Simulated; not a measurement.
# How long does RPA@PBE take for Ru3?

Ru3 has 3 atoms, and is taken here with a charge of −1 and with spin multiplicity 2. A run at the RPA@PBE/def2-TZVPD level (120 basis functions) finished in 8.5 s, on 4 threads of an Arm Neoverse V2, building on an earlier run. Every run below took under a minute.

Neighbour distances: Ru–Ru 2.13 to 2.15 Å. Single points, run with an electronic-structure code. Settings: unrestricted; no search from other starts; core potential. Each run used 4 threads of an Arm Neoverse V2.

| Method | Basis | Energy (hartree) | Correlation energy (hartree) | Wall time | Notes |
| --- | --- | --- | --- | --- | --- |
| PBE-D4 | def2-TZVPD (120 functions) | −284.77528 | – | 7.0 s | started from an earlier run |
| B97M-V | def2-TZVPD (120 functions) | −284.62365 | – | 35 s | started from an earlier run |
| r²SCAN-D4 | def2-TZVPD (120 functions) | −284.77708 | – | 19 s | started from an earlier run |
| HF | def2-SVPD (102 functions) | −282.12699 | – | 16 s | also forces |
| B3LYP-D4 | def2-TZVPD (120 functions) | −284.73638 | – | 8.5 s | started from an earlier run |
| CAM-B3LYP-D4 | def2-TZVPD (120 functions) | −284.44147 | – | 11 s | started from an earlier run |
| HSE06-D4 | def2-TZVPD (120 functions) | −284.57955 | – | 8.5 s | started from an earlier run |
| B2PLYP | def2-TZVPD (120 functions) | −284.22979 | – | 17 s | no frozen orbitals; started from an earlier run |
| RPA@PBE | def2-TZVPD (120 functions) | −284.07873 | −2.20078 | 8.5 s | no frozen orbitals; started from an earlier run |

No ratio to PBE-D4/def2-TZVPD is drawn for the higher levels, because of a start from an earlier run. The highest filled level lies above zero in at least one run, where the extra charge is then held only by the finite basis. ⟨S²⟩ of the unrestricted determinant reaches 5.16, against 0.75 for a pure spin state.

The RPA@PBE/def2-TZVPD run was launched with `dft run in.yaml --threads 4 --pin off --events-out ev --progress --plain --max-ram 3916MiB`.

Times are wall-clock times, each measured once on a host shared with other jobs, which makes it rough. The times of the program are those of a development build of December 2026. The results hold for the settings shown, and need not be converged.
